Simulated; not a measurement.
# Timings for CH2AlB: PBE, CCSD(T) and more

CH2AlB has 5 atoms, and is taken here as neutral and with spin multiplicity 1. A run at the CCSD(T)/def2-TZVPP level (132 basis functions) finished in 20 s, on 2 threads of an Arm Neoverse V1. Every run below took under a minute.

Neighbour distances: Al–C 1.96 Å, Al–B 2.41 Å, B–C 1.38 Å, Al–H 1.58 to 1.59 Å. Single points, run with an electronic-structure code. Settings: def2-TZVPP (132 functions). Each run used 2 threads of an Arm Neoverse V1.
- PBE-D4: 1.8 s; energy −306.15066 hartree
- r²SCAN-D4: 3.2 s; energy −306.30510 hartree
- B3LYP-D4: 1.8 s; energy −306.40588 hartree
- PBE0-D4: 1.4 s; energy −306.16668 hartree, HOMO–LUMO gap 2.60 eV
- ωB97M-V: 13 s; energy −306.32089 hartree
- CCSD(T) (7 frozen orbitals): 20 s; energy −305.80154 hartree, correlation energy −0.40379 hartree

On like hardware and at like settings, r²SCAN-D4 took about 1.8 times as long as PBE-D4, ωB97M-V about 7.4 times and CCSD(T) about 11 times. The T1 diagnostic reaches 0.048, so coupled cluster is less dependable here than usual.

The CCSD(T) run was launched with `dft run in.yaml --threads 2 --pin off --events-out ev --progress --plain --max-ram 4352MiB`.

Times are wall-clock times, each measured once on a shared host, where other jobs can slow it. The times of the program are those of a development build of December 2026. Unless noted, its times include a search for a lower state from other starts. The results hold for the settings shown, and need not be converged.
